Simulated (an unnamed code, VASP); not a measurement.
# What PBE and B3LYP cost for RuRh

The system is a crystal of composition RuRh. A relaxation of cell and atoms at the B3LYP level (2 atoms, 6×6×3 k mesh) finished in 59 s in the unnamed code, on one NVIDIA H100 GPU and 2 threads of an AMD EPYC 7R13 (Zen 3).

Starting cell: 2 atoms, space group P-6m2, edges of 2.709, 2.709 and 4.298 Å, angles of 90°, 90° and 120°, 13.66 Å³ per atom. Relaxations of cell and atoms, computed with the unnamed code. Settings: no spin polarisation.

| Method | Basis | k mesh | Relaxed volume (Å³/atom) | Gap (eV) | Wall time | Hardware | Notes |
| --- | --- | --- | --- | --- | --- | --- | --- |
| PBE | PAW, 420 eV | 11×11×6 | 13.89 | none | 5.4 s | 2 threads, Intel Xeon 6975P-C (Granite Rapids) |  |
| PBEsol | PAW, 420 eV | 11×11×6 | 13.40 | none | 5.6 s | 2 threads, Intel Xeon 6975P-C (Granite Rapids) |  |
| r²SCAN | PAW, 500 eV | 11×11×6 | 13.59 | none | 8.2 s | 2 threads, Intel Xeon 6975P-C (Granite Rapids) |  |
| B3LYP | PAW, 420 eV | 6×6×3 | 13.98 | none | 59 s | 1 × NVIDIA H100 + 2 threads, AMD EPYC 7R13 (Zen 3) |  |
| HSE06 | PAW, 420 eV | 6×6×3 | 13.34 | none | 57 s | 1 × NVIDIA H100 + 2 threads, AMD EPYC 7R13 (Zen 3) |  |
| PBE0 | PAW, 420 eV | 6×6×3 | 13.34 | none | 58 s | 1 × NVIDIA H100 + 2 threads, AMD EPYC 7R13 (Zen 3) | also fields on a grid |

No ratio to PBE is drawn for the higher levels, since the runs differ in hardware or settings.

The cell is the same as at the start above. Single points with forces and stress, run with VASP 6.6.1. Settings: no spin polarisation.

| Method | Basis | k mesh | Gap (eV) | Pressure (GPa) |
| --- | --- | --- | --- | --- |
| PBE | PAW (Rh_pv, Ru_pv), 520 eV | 9×9×4 | none | 5.6 |
| r²SCAN | PAW (Rh_pv, Ru_pv), 520 eV | 7×7×4 | none | 0.2 |
| PBE0 | PAW (Rh_pv, Ru_pv), 400 eV | 6×6×4 | none | −7.7 |

Each step of the PBE0 (VASP) run was launched with `mpirun -np 1 vasp_std > vasp.out`.

Times are wall-clock times, each measured once on a shared host, where other jobs can slow it. Other jobs may have used the GPU too. The unnamed code was a development build of December 2026, and later builds may differ in speed. The 6×6×3 mesh is coarse, and a denser one would cost more. The results hold for the settings shown, and need not be converged.
